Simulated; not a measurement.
# What PBE and CCSD(T) cost for C2H5IOSi

C2H5IOSi (SMILES [SiH3]C1OC1I) has 10 atoms, and is taken here as neutral and with spin multiplicity 1. A run at the CCSD(T)/def2-TZVPP level (255 basis functions) finished in 4.6 min, on 4 threads of an Arm Neoverse V1. Every run below took under five minutes.

Neighbour distances include: C–I 2.12 Å, Si–C 1.88 Å, C–O 1.38 to 1.45 Å, C–C 1.46 Å. Single points, computed with an electronic-structure code. Settings: core potential. Hardware for each run: 4 threads of an Arm Neoverse V1.

| Method | Basis | Energy (hartree) | Correlation energy (hartree) | HOMO–LUMO gap (eV) | Dipole (D) | Wall time | Notes |
| --- | --- | --- | --- | --- | --- | --- | --- |
| PBE-D4 | def2-TZVPP (255 functions) | −741.32291 | – | 4.31 | 1.69 | 2.8 s | also forces |
| r²SCAN-D4 | def2-TZVPP (255 functions) | −741.66572 | – | 4.77 | 1.82 | 5.5 s | also forces |
| PBE0-D4 | def2-TZVPP (255 functions) | −741.38109 | – | 6.38 | – | 3.6 s |  |
| ωB97M-V | def2-TZVPP (255 functions) | −741.55693 | – | 10.48 | 1.82 | 13 s | also forces |
| ωB97X-V | def2-TZVPP (255 functions) | −741.55420 | – | 10.76 | – | 9.0 s |  |
| B2PLYP | def2-TZVPP (255 functions) | −741.24748 | – | – | – | 7.0 s | 12 frozen orbitals |
| MP2 | def2-QZVPP (473 functions) | −740.53420 | −1.40806 | – | – | 25 s | 12 frozen orbitals |
| CCSD(T) | def2-TZVPP (255 functions) | −740.33990 | −1.23100 | – | – | 4.6 min | 12 frozen orbitals |

With matching settings and hardware, r²SCAN-D4/def2-TZVPP took about 2.0 times as long as PBE-D4/def2-TZVPP, and ωB97M-V/def2-TZVPP about 4.6 times. No ratio to PBE-D4/def2-TZVPP is drawn for the other higher levels, since the runs differ in settings.

The CCSD(T)/def2-TZVPP run was launched with `dft run in.yaml --threads 4 --pin off --events-out ev --progress --plain --max-ram 10444MiB`.

Times are wall-clock times, each measured once on a shared host, where other jobs can slow it. The times of the program are those of a development build of December 2026. Unless noted, its times include a search for a lower state from other starts. Results belong to these settings; their convergence is not shown here.
